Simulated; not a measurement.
# C4H9ClGaN: results and run times by method

C4H9ClGaN has 16 atoms, and is taken here as neutral and with spin multiplicity 1. A run at the r²SCAN-D4/def2-SVP level (165 basis functions) took 2.8 s, on 4 threads of an Arm Neoverse V1.

Neighbour distances include: Ga–Cl 2.22 Å, C–N 1.45 to 1.46 Å, C–C 1.32 to 1.50 Å, N–H 1.02 Å. No bond of normal length joins C4H9N and GaCl, which come within 2.58 Å. Single points, run with an electronic-structure code. Each run used 4 threads of an Arm Neoverse V1.

| Method | Basis | Energy (hartree) | Wall time | Notes |
| --- | --- | --- | --- | --- |
| r²SCAN-D4 | def2-SVP (165 functions) | −2596.97618 | 2.8 s | no search from other starts |
| HF | STO-3G (61 functions) | −2564.05095 | 1.2 s |  |

No cost ratio is given, since the runs differ in settings.

The r²SCAN-D4/def2-SVP run was launched with `dft run input.yaml --threads 4 --pin off --max-ram 7830MiB --events-out events.jsonl --progress --plain --runs-dir runs`.

Times are wall-clock times, each measured once on a host shared with other jobs, which makes it rough. The times of the program are those of a development build of December 2026. Unless noted, its times include a search for a lower state from other starts. Results belong to these settings; their convergence is not shown here.
